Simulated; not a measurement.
# The cost of calculations on C2H6CrO2

C2H6CrO2 has 11 atoms, and is taken here as neutral and with spin multiplicity 3, which need not be its ground state. A run at the r²SCAN-D4/def2-SVP level (117 basis functions) finished in 5.7 s, on 2 threads of an Intel Xeon Platinum 8259CL (Cascade Lake). Every run below took under a minute.

Neighbour distances: Cr–O 1.58 Å, Cr–C 2.02 to 2.06 Å, O–O 1.24 Å, C–H 1.09 to 1.10 Å. Single points, run with an electronic-structure code. Settings: unrestricted. Hardware for each run: 2 threads of an Intel Xeon Platinum 8259CL (Cascade Lake).

| Method | Basis | Energy (hartree) | Wall time | Notes |
| --- | --- | --- | --- | --- |
| r²SCAN-D4 | def2-SVP (117 functions) | −1274.14318 | 5.7 s | no search from other starts |
| HF | STO-3G (44 functions) | −1258.34622 | 9.9 s |  |

No cost ratio is given, since the runs differ in settings. ⟨S²⟩ of the unrestricted determinant reaches 3.02, against 2.00 for a pure spin state.

The r²SCAN-D4/def2-SVP run was launched with `dft run input.yaml --threads 2 --pin off --max-ram 5220MiB --events-out events.jsonl --progress --plain --runs-dir runs`.

Each time is the wall time of a single run on a host shared with other jobs, which makes it rough. The times of the program are those of a development build of December 2026. Unless noted, its times include a search for a lower state from other starts. Results belong to these settings; their convergence is not shown here.
